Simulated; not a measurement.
# Timings for C3H9ClGeO3: PBE, CCSD(T) and more

C3H9ClGeO3 has 17 atoms, and is taken here as neutral and with spin multiplicity 1. A run at the CCSD(T)/def2-TZVPP level finished in 18 s, on one NVIDIA H100 GPU and 4 threads of an AMD EPYC 7R13 (Zen 3). Every run below took under five minutes.

Neighbour distances: Ge–Cl 2.16 Å, Ge–O 1.74 Å, C–O 1.41 Å, C–H 1.10 Å. Single points, run with an electronic-structure code. Settings: def2-TZVPP.

| Method | Energy (hartree) | Dipole (D) | Wall time | Hardware | Notes |
| --- | --- | --- | --- | --- | --- |
| LDA | −2875.48290 | 0.21 | 13 s | 8 threads, AMD EPYC (Zen 3) | also forces |
| PBE-D4 | −2881.96509 | 0.12 | 14 s | 8 threads, AMD EPYC (Zen 3) | also forces |
| B97M-V | −2882.28742 | 0.13 | 49 s | 8 threads, AMD EPYC (Zen 3) | also forces |
| r²SCAN-D4 | −2882.64402 | 0.15 | 22 s | 8 threads, AMD EPYC (Zen 3) | also forces |
| B3LYP-D4 | −2882.95029 | 0.25 | 51 s | 8 threads, AMD EPYC (Zen 3) | also forces |
| PBE0-D4 | −2882.07224 | 0.24 | 42 s | 8 threads, AMD EPYC (Zen 3) | also forces |
| ωB97M-V | −2882.59281 | 0.30 | 77 s | 8 threads, AMD EPYC (Zen 3) | also forces |
| PBE-QIDH | −2881.60996 | – | 62 s | 8 threads, AMD EPYC (Zen 3) |  |
| MP2 | −2880.22476 | – | 55 s | 8 threads, AMD EPYC (Zen 3) |  |
| CCSD(T) | −2880.34123 | – | 18 s | 1 × NVIDIA H100 + 4 threads, AMD EPYC 7R13 (Zen 3) |  |

With matching settings and hardware, r²SCAN-D4 took about 1.6 times as long as PBE-D4, and ωB97M-V about 5.6 times. No ratio to PBE-D4 is drawn for some of the others, because of different hardware or settings or possibly different loads on the hosts.

The MP2 run was launched with `dft run input.yaml --threads 8 --pin off --max-ram 18432MiB --backend cpu --events-out ev --progress --plain --runs-dir out`.

Each time is the wall time of a single run on a shared host, where other jobs can slow it. Other jobs may have used the GPU too. The program was a development build of December 2026, and later builds may differ in speed. Unless noted, its times include a search for a lower state from other starts. The results hold for the settings shown, and need not be converged.
